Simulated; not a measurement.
# Timings for CH2BP: r²SCAN, CCSD(T) and more

CH2BP (SMILES [CH2+][B-]#P) has 5 atoms, and is taken here as neutral and with spin multiplicity 1. A run at the CCSD(T)/def2-TZVPP level (132 basis functions) finished in 33 s, on 1 thread of an AMD EPYC (Zen 3). Every run below took under a minute.

Neighbour distances: B–P 1.72 Å, B–C 1.43 Å, C–H 1.08 Å. Single points, computed with an electronic-structure code. Each run used 1 thread of an AMD EPYC (Zen 3).
- r²SCAN-D4 (def2-SVP, 56 functions; no search from other starts): 2.0 s; energy −405.18127 hartree
- HF (STO-3G, 21 functions): 0.33 s; energy −399.70159 hartree

No ratio is drawn from the two times, since the runs differ in settings.

Another geometry was used too. Neighbour distances: B–P 1.72 Å, B–C 1.44 Å, C–H 1.10 Å. Single point, run with an electronic-structure code. Settings: def2-TZVPP (132 functions). CCSD(T) (7 frozen orbitals) took 33 s on 1 thread of an AMD EPYC (Zen 3). Result: energy −404.82326 hartree, correlation energy −0.44908 hartree.

The CCSD(T)/def2-TZVPP run was launched with `dft run input.yaml --threads 1 --pin off --max-ram 2610MiB --events-out events.jsonl --progress --plain --runs-dir runs`.

Each time is the wall time of a single run on a shared host, where other jobs can slow it. The program was a development build of December 2026, and later builds may differ in speed. Unless noted, its times include a search for a lower state from other starts. Results belong to these settings; their convergence is not shown here.
